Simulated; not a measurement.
# The cost of calculations on C6H4CaFO

C6H4CaFO (SMILES Fc1cccc([O][Ca])c1) has 13 atoms, and is taken here as neutral and with spin multiplicity 2. A run at the MP2/def2-TZVPPD level finished in 86 s, on 8 threads of an Arm Neoverse V1.

Neighbour distances include: Ca–O 2.01 Å, C–F 1.34 Å, C–O 1.32 Å, C–C 1.38 to 1.40 Å. Single points, run with an electronic-structure code. Settings: def2-TZVPPD; unrestricted. Each run used 8 threads of an Arm Neoverse V1.

| Method | Energy (hartree) | Correlation energy (hartree) | Wall time | Notes |
| --- | --- | --- | --- | --- |
| LDA | −1078.79457 | – | 4.2 s |  |
| PBE | −1083.21288 | – | 7.7 s |  |
| HF | −1080.80704 | – | 85 s |  |
| B3LYP | −1083.92022 | – | 20 s |  |
| CAM-B3LYP | −1083.75462 | – | 26 s |  |
| ωB97X-V | −1083.67780 | – | 40 s |  |
| B2PLYP | −1083.45125 | – | 55 s | 13 frozen orbitals |
| MP2 | −1082.40457 | −1.59751 | 86 s | 13 frozen orbitals |

No ratio to PBE is drawn for the higher levels, because of searches for a lower state. ⟨S²⟩ of the unrestricted determinant reaches 0.96, against 0.75 for a pure spin state.

The MP2 run was launched with `dft run input.yaml --threads 8 --pin off --max-ram 16384MiB --backend cpu --events-out ev --progress --plain --runs-dir out`.

Times are wall-clock times, each measured once on a host shared with other jobs, which makes it rough. The program was a development build of December 2026, and later builds may differ in speed. Unless noted, its times include a search for a lower state from other starts. Results belong to these settings; their convergence is not shown here.
